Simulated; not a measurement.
# What PBEsol and r²SCAN cost for YGe22O48

The system is a supercell of composition YGe22O48 with a charge of +1 per cell. A run at the r²SCAN level (71 atoms, 1×1×1 shifted k mesh) took 6.3 s, on one NVIDIA GB300 GPU and 8 threads of an Arm Neoverse V2. Every run below took under a minute.

Cell: 71 atoms, edges of 8.856, 8.856 and 8.653 Å, angles of 90°, 9.56 Å³ per atom. Single point with forces, populations and analysis of states, run with an electronic-structure code. Settings: plane waves to 500 eV with PAW; a 1×1×1 shifted k mesh; no spin polarisation; symmetry off. r²SCAN took 6.3 s on one NVIDIA GB300 GPU and 8 threads of an Arm Neoverse V2. Result: gap 0.02 eV, largest force 0.330 eV/Å.

Starting cell: 71 atoms, edges of 8.856, 8.856 and 8.653 Å, angles of 90°, 9.56 Å³ per atom. Its atoms' positions may differ from those above. Relaxation of the atoms, run with an electronic-structure code. Further output: populations. Settings: plane waves to 420 eV with PAW; a 1×1×1 shifted k mesh; no spin polarisation; symmetry off. PBEsol took 14 s on one NVIDIA GB300 GPU and 8 threads of an Arm Neoverse V2. Result: gap 0.01 eV.

The r²SCAN run was launched with `dft run in.yaml --threads 8 --pin off --max-ram 118750MiB --runs-dir r --events-out ev --progress --plain --backend cuda --devices 0,`.

Each time is the wall time of a single run on a host shared with other jobs, which makes it rough. Other jobs may have used the GPU too. The times of the program are those of a development build of December 2026. Gaps lie between the cell's highest filled and lowest empty level on the k mesh. The 1×1×1 mesh is coarse, and a denser one would cost more. The results hold for the settings shown, and need not be converged.
